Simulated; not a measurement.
# What HF and r²SCAN cost for C4H4F

C4H4F (SMILES [CH+]=C=C(C)F) has 9 atoms, and is taken here with a charge of +1 and with spin multiplicity 1. A run at the r²SCAN-D4/def2-SVP level (90 basis functions) finished in 1.5 s, on 1 thread of an Intel Xeon Platinum 8488C (Sapphire Rapids). Every run below took under ten seconds.

Neighbour distances: C–F 1.29 Å, C–C 1.21 to 1.43 Å, C–H 1.06 to 1.10 Å. Single points, run with an electronic-structure code. Each one ran with 1 thread of an Intel Xeon Platinum 8488C (Sapphire Rapids).
- r²SCAN-D4 (def2-SVP, 90 functions; no search from other starts): 1.5 s; energy −253.94398 hartree
- HF (STO-3G, 29 functions): 0.20 s; energy −249.64291 hartree

No ratio is drawn from the two times, since the runs differ in settings.

The r²SCAN-D4/def2-SVP run was launched with `dft run input.yaml --threads 1 --pin off --max-ram 2610MiB --events-out events.jsonl --progress --plain --runs-dir runs`.

Each time is the wall time of a single run on a shared host, where other jobs can slow it. The program was a development build of December 2026, and later builds may differ in speed. Unless noted, its times include a search for a lower state from other starts. Results belong to these settings; their convergence is not shown here.
